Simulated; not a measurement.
# What PBE and B3LYP cost for C24H8ClMnN16

C24H8ClMnN16 has 50 atoms, and is taken here with a charge of −1 and with spin multiplicity 4, which need not be its ground state. A run at the B3LYP-D4/def2-SVP level (649 basis functions) needed 15 s, on one NVIDIA H100 GPU and 2 threads of an AMD EPYC 7R13 (Zen 3), building on an earlier run. Every run below took under a minute.

Neighbour distances include: Mn–Cl 2.27 Å, Mn–N 1.99 Å, C–N 1.32 to 1.38 Å, C–C 1.41 to 1.46 Å. Single points, computed with an electronic-structure code. Settings: def2-SVP (649 functions); unrestricted; no search from other starts; density fitting. Each one ran with one NVIDIA H100 GPU and 2 threads of an AMD EPYC 7R13 (Zen 3).
- BLYP-D4 (started from an earlier run): 16 s; energy −3405.02798 hartree
- PBE-D4 (started from an earlier run): 14 s; energy −3402.95830 hartree
- r²SCAN-D4 (started from an earlier run): 14 s; energy −3404.33007 hartree
- B3LYP-D4 (started from an earlier run): 15 s; energy −3405.43143 hartree
- PBE0-D4: 25 s; energy −3402.98156 hartree

No ratio to PBE-D4 is drawn for r²SCAN-D4, B3LYP-D4 or PBE0-D4, because of different settings or a start from an earlier run. ⟨S²⟩ of the unrestricted determinant reaches 4.72, against 3.75 for a pure spin state.

The B3LYP-D4 run was launched with `dft run in.yaml --threads 2 --pin off --events-out ev --progress --plain --max-ram 22528MiB --backend cuda --devices 0, --max-vram 18GiB`.

Times are wall-clock times, each measured once on a shared host, where other jobs can slow it. Other jobs may have used the GPU too. The times of the program are those of a development build of December 2026. Results belong to these settings; their convergence is not shown here.
